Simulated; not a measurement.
# How long does CCSD(T) take for CH7FSeSi2?

CH7FSeSi2 (SMILES F[SiH2][Se]C[SiH3]) has 12 atoms, and is taken here as neutral and with spin multiplicity 1. A run at the CCSD(T)/def2-SVP level (131 basis functions) finished in 14 s, on 4 threads of an Arm Neoverse V1. Every run below took under a minute.

Neighbour distances include: Si–Se 2.26 Å, C–Se 1.99 Å, Si–F 1.63 Å, Si–C 1.89 Å. Single points, run with an electronic-structure code. Each one ran with 4 threads of an Arm Neoverse V1.

| Method | Basis | Energy (hartree) | Correlation energy (hartree) | Wall time | Notes |
| --- | --- | --- | --- | --- | --- |
| MP2 | def2-TZVPP (292 functions) | −3120.21064 | −0.95128 | 6.6 s | 21 frozen orbitals |
| CCSD(T) | def2-SVP (131 functions) | −3119.41489 | −0.83910 | 14 s | 21 frozen orbitals |

No cost ratio is given, since the runs differ in settings.

Another geometry was used too. Neighbour distances include: Si–Se 2.25 Å, C–Se 1.98 Å, Si–F 1.60 Å, Si–C 1.91 Å. Single point, computed with an electronic-structure code. Settings: def2-SVP (131 functions); no search from other starts. r²SCAN-D4 took 1.7 s on 4 threads of an Arm Neoverse V1. Result: energy −3122.05175 hartree.

The CCSD(T)/def2-SVP run was launched with `dft run input.yaml --threads 4 --pin off --max-ram 7830MiB --events-out events.jsonl --progress --plain --runs-dir runs`.

Each time is the wall time of a single run on a host shared with other jobs, which makes it rough. The times of the program are those of a development build of December 2026. Unless noted, its times include a search for a lower state from other starts. Results belong to these settings; their convergence is not shown here.
